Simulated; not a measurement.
# SiH3SeO at 6 levels of theory: results, times and hardware

SiH3SeO has 6 atoms, and is taken here with a charge of +1 and with spin multiplicity 1. A run at the CCSD(T)/def2-TZVPP level (163 basis functions) finished in 37 s, on 2 threads of an Arm Neoverse V2.

Neighbour distances: Si–Se 2.65 Å, Si–O 1.60 Å, Se–H 1.47 Å, O–H 0.96 Å. Single points, computed with an electronic-structure code. Settings: def2-TZVPP (163 functions). Each run used 2 threads of an Arm Neoverse V2.
- PBE-D4: 1.6 s; energy −2767.28695 hartree
- r²SCAN-D4: 3.6 s; energy −2767.79170 hartree
- B3LYP-D4: 2.4 s; energy −2767.93611 hartree
- PBE0-D4: 2.4 s; energy −2767.38437 hartree, HOMO–LUMO gap 5.18 eV
- ωB97M-V: 8.0 s; energy −2767.69321 hartree
- CCSD(T) (15 frozen orbitals): 37 s; energy −2765.86152 hartree, correlation energy −0.65767 hartree

At the same numerical settings on the same kind of machine, r²SCAN-D4 took about 2.3 times as long as PBE-D4, ωB97M-V about 5.2 times and CCSD(T) about 24 times.

The CCSD(T) run was launched with `dft run in.yaml --threads 2 --pin off --events-out ev --progress --plain --max-ram 4352MiB`.

Each time is the wall time of a single run on a host shared with other jobs, which makes it rough. The times of the program are those of a development build of December 2026. Unless noted, its times include a search for a lower state from other starts. Results belong to these settings; their convergence is not shown here.
